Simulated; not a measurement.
# BSiH3OF at 6 levels of theory: results, times and hardware

BSiH3OF has 7 atoms, and is taken here with a charge of −1 and with spin multiplicity 1. A run at the CCSD(T)/def2-TZVPPD level (216 basis functions) finished in 1.9 min, on 2 threads of an Arm Neoverse V2.

Neighbour distances include: Si–F 1.65 Å, Si–O 1.66 Å, B–Si 1.98 Å, B–O 1.50 Å. Single points, computed with an electronic-structure code. Settings: def2-TZVPPD (216 functions). Each one ran with 2 threads of an Arm Neoverse V2.
- PBE-D4: 2.9 s; energy −491.08511 hartree
- r²SCAN-D4: 6.0 s; energy −491.32716 hartree
- B3LYP-D4: 4.6 s; energy −491.48401 hartree
- PBE0-D4: 4.2 s; energy −491.11319 hartree, HOMO–LUMO gap 4.67 eV
- ωB97M-V: 13 s; energy −491.36479 hartree
- CCSD(T) (8 frozen orbitals): 1.9 min; energy −490.65604 hartree, correlation energy −0.79300 hartree

With matching settings and hardware, r²SCAN-D4 took about 2.1 times as long as PBE-D4, ωB97M-V about 4.5 times and CCSD(T) about 39 times.

The CCSD(T) run was launched with `dft run in.yaml --threads 2 --pin off --events-out ev --progress --plain --max-ram 4352MiB`.

Times are wall-clock times, each measured once on a shared host, where other jobs can slow it. The times of the program are those of a development build of December 2026. Unless noted, its times include a search for a lower state from other starts. The results hold for the settings shown, and need not be converged.
